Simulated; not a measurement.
# Li63InS32 at 2 levels of theory: results, times and hardware

The system is a supercell of composition Li63InS32 with a charge of +1 per cell. A run at the HSE06 level (96 atoms, 1×1×1 shifted k mesh) took 41 s, on one NVIDIA GB200 GPU and 8 threads of an Arm Neoverse V2. Every run below took under a minute.

Cell: 96 atoms, edges of 11.314 Å, angles of 90°, 15.09 Å³ per atom. Single point with forces, populations and analysis of states, run with an electronic-structure code. Settings: plane waves to 420 eV with PAW; a 1×1×1 shifted k mesh; spin-polarised; symmetry off. HSE06 took 41 s on one NVIDIA GB200 GPU and 8 threads of an Arm Neoverse V2. Result: largest force 0.047 eV/Å.

At one k point in this cell, the results of HSE06 may be off.

Starting cell: 96 atoms, edges of 11.314 Å, angles of 90°, 15.09 Å³ per atom. Its atoms' positions may differ from those above. Relaxation of the atoms, computed with an electronic-structure code. Further output: populations. Settings: plane waves to 420 eV with PAW; a 1×1×1 shifted k mesh; spin-polarised; symmetry off. PBEsol took 4.8 s on one NVIDIA GB200 GPU and 8 threads of an Arm Neoverse V2. Result: gap 0.29 eV, net moment 1.00 μB.

The HSE06 run was launched with `dft run in.yaml --threads 8 --pin off --max-ram 118750MiB --runs-dir r --events-out ev --progress --plain --backend cuda --devices 0, --max-vram 170GiB`.

Each time is the wall time of a single run on a host shared with other jobs, which makes it rough. Other jobs may have used the GPU too. The program was a development build of December 2026, and later builds may differ in speed. With spin, its times can include a search for a lower state. Gaps lie between the cell's highest filled and lowest empty level on the k mesh. Results belong to these settings; their convergence is not shown here.
